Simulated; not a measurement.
How long does B3LYP take for AlSiH6O2F?

AlSiH6O2F has 11 atoms, and is taken here as neutral and with spin multiplicity 1. A geometry optimisation at the B3LYP-D4/def2-SVP level (108 basis functions) needed 32 s, on 2 threads of an Arm Neoverse V2. Every run below took under a minute.

Neighbour distances at the start: Al–F 1.68 Å, Al–O 1.69 Å, Si–H 1.48 to 1.49 Å, O–H 0.96 Å. No bond of normal length joins AlH2O2F and SiH4, which come within 2.13 Å. Geometry optimisation, run with an electronic-structure code. Settings: def2-SVP (108 functions). B3LYP-D4 took 32 s on 2 threads of an Arm Neoverse V2. Result: energy −785.68111 hartree, dipole 1.46 D.

Neighbour distances at the start: Al–F 1.68 Å, Al–O 1.71 Å, Si–H 1.48 to 1.50 Å, O–H 0.97 Å. No bond of normal length joins AlH2O2F and SiH4, which come within 2.13 Å. Geometry optimisation, computed with an electronic-structure code. Settings: def2-SVP (108 functions). PBE-D4 took 54 s on 2 threads of an Arm Neoverse V1. Result: energy −785.07218 hartree, dipole 2.14 D.

The B3LYP-D4 run was launched with:
    dft run input.yaml --threads 2 --pin off --max-ram 3072MiB --backend cpu --events-out ev --progress --plain --runs-dir out

Times are wall-clock times, each measured once on a host shared with other jobs, which makes it rough. The times of the program are those of a development build of December 2026. Unless noted, its times include a search for a lower state from other starts. The results hold for the settings shown, and need not be converged.
